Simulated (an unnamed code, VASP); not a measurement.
# BaCu2S2: results and run times by method

The system is a crystal of composition BaCu2S2. A relaxation of cell and atoms at the r²SCAN+rVV10 level (10 atoms, 6×6×6 k mesh) finished in 58 s in the unnamed code, on 4 threads of an AMD EPYC 9R45 (Zen 5).

Starting cell: 10 atoms, space group I4_1/amd, edges of 7.515 Å, angles of 130.5°, 130.5° and 72.6°, 23.99 Å³ per atom. Relaxation of cell and atoms, run with the unnamed code. Further output: fields on a grid. Settings: plane waves to 500 eV with PAW; a 6×6×6 k mesh; no spin polarisation. r²SCAN+rVV10 took 58 s on 4 threads of an AMD EPYC 9R45 (Zen 5). Result: relaxed volume 24.48 Å³/atom, gap 1.73 eV.

The cell is the same as at the start above. Single point with forces and stress, run with VASP 6.6.1. Settings: plane waves to 600 eV with PAW (Ba_sv, Cu, S); a 6×6×6 k mesh; no spin polarisation; PBEsol. Result: gap 1.35 eV, pressure 0.6 GPa, largest force 0.017 eV/Å.

The r²SCAN+rVV10 run was launched with `dft run input.yaml --threads 4 --pin off --max-ram 4608MiB --backend cpu --events-out ev --progress --plain --runs-dir out`.

Times are wall-clock times, each measured once on a host shared with other jobs, which makes it rough. The times of the unnamed code are those of a development build of December 2026. Gaps are read on the k mesh, which can miss the band edges. Results belong to these settings; their convergence is not shown here.
